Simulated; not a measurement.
# Timings for C3H2Sn: HF and r²SCAN

C3H2Sn (SMILES [Sn]=[C]1C=C1) has 6 atoms, and is taken here as neutral and with spin multiplicity 1. A run at the r²SCAN-D4/def2-SVP level (78 basis functions) needed 2.2 s, on 1 thread of an Arm Neoverse V1. Every run below took under ten seconds.

Neighbour distances: Sn–C 2.01 Å, C–C 1.30 to 1.48 Å, C–H 1.06 Å. Single points, computed with an electronic-structure code. Each run used 1 thread of an Arm Neoverse V1.

| Method | Basis | Energy (hartree) | Wall time | Notes |
| --- | --- | --- | --- | --- |
| r²SCAN-D4 | def2-SVP (78 functions) | −329.58650 | 2.2 s | no search from other starts; core potential |
| HF | STO-3G (44 functions) | −6076.43509 | 0.56 s |  |

No cost ratio is given, since the runs differ in settings.

The r²SCAN-D4/def2-SVP run was launched with `dft run input.yaml --threads 1 --pin off --max-ram 2610MiB --events-out events.jsonl --progress --plain --runs-dir runs`.

Each time is the wall time of a single run on a host shared with other jobs, which makes it rough. The program was a development build of December 2026, and later builds may differ in speed. Unless noted, its times include a search for a lower state from other starts. The results hold for the settings shown, and need not be converged.
